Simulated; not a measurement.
How long does MP2 take for AuB7?

AuB7 has 8 atoms, and is taken here as neutral and with spin multiplicity 1. A run at the MP2/def2-TZVPP level (273 basis functions) took 7.5 s, on 4 threads of an Arm Neoverse V2. Every run below took under ten seconds.

Neighbour distances: Au–B 2.07 Å, B–B 1.58 to 1.86 Å. Single point, computed with an electronic-structure code. Settings: def2-mTZVP (169 functions); no search from other starts; core potential. revPBE0-D3(BJ) took 2.5 s on 4 threads of an Arm Neoverse V2. Result: energy −309.47439 hartree.

Another geometry was used too. Neighbour distances: Au–B 2.09 to 2.13 Å, B–B 1.49 to 2.02 Å. The geometry need not be a minimum. Single point, computed with an electronic-structure code. Settings: def2-TZVPP (273 functions); no search from other starts; core potential. MP2 (7 frozen orbitals) took 7.5 s on 4 threads of an Arm Neoverse V2. Result: energy −308.60742 hartree, correlation energy −1.36075 hartree.

The MP2/def2-TZVPP run was launched with:
    dft run in.yaml --threads 4 --pin off --events-out ev --progress --plain --max-ram 4787MiB

Times are wall-clock times, each measured once on a shared host, where other jobs can slow it. The times of the program are those of a development build of December 2026. The results hold for the settings shown, and need not be converged.
